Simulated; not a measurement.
Timings for CH2S2: PBE, CCSD(T) and more

CH2S2 (SMILES S=C=S.[H][H]) has 5 atoms, and is taken here as neutral and with spin multiplicity 1. A run at the CCSD(T)/def2-TZVPPD level (173 basis functions) needed 21 s, on 2 threads of an Arm Neoverse V1. Every run below took under a minute.

Neighbour distances: C–S 1.55 Å, H–H 0.75 Å. No bond of normal length joins H2 and CS2, which come within 3.32 Å. Single points, computed with an electronic-structure code. Hardware for each run: 2 threads of an Arm Neoverse V1.

Method     Basis                        Energy (hartree)  Correlation energy (hartree)  Wall time  Notes
PBE-D4     def2-TZVPPD (173 functions)  −835.32489        –                             1.4 s
revPBE-D4  def2-TZVPPD (173 functions)  −835.57492        –                             1.6 s
B97M-V     def2-TZVPPD (173 functions)  −835.50821        –                             7.5 s
r²SCAN-D4  def2-TZVPPD (173 functions)  −835.63373        –                             3.4 s
B3LYP-D4   def2-TZVPPD (173 functions)  −835.75246        –                             2.6 s
HSE06-D4   def2-TZVPPD (173 functions)  −835.36193        –                             2.4 s
ωB97M-V    def2-TZVPPD (173 functions)  −835.63943        –                             6.0 s
B2PLYP     def2-TZVPPD (173 functions)  −835.42450        –                             3.6 s      11 frozen orbitals
MP2        def2-QZVPPD (287 functions)  −834.68224        −0.56745                      8.0 s      11 frozen orbitals
CCSD(T)    def2-TZVPPD (173 functions)  −834.67644        −0.58478                      21 s       11 frozen orbitals

At the same numerical settings on the same kind of machine, ωB97M-V/def2-TZVPPD took about 4.3 times as long as PBE-D4/def2-TZVPPD, B2PLYP/def2-TZVPPD about 2.5 times and CCSD(T)/def2-TZVPPD about 15 times. No ratio to PBE-D4/def2-TZVPPD is drawn for MP2/def2-QZVPPD, since the runs differ in settings.

The CCSD(T)/def2-TZVPPD run was launched with:
    dft run in.yaml --threads 2 --pin off --events-out ev --progress --plain --max-ram 5222MiB

Each time is the wall time of a single run on a shared host, where other jobs can slow it. The times of the program are those of a development build of December 2026. Unless noted, its times include a search for a lower state from other starts. Results belong to these settings; their convergence is not shown here.
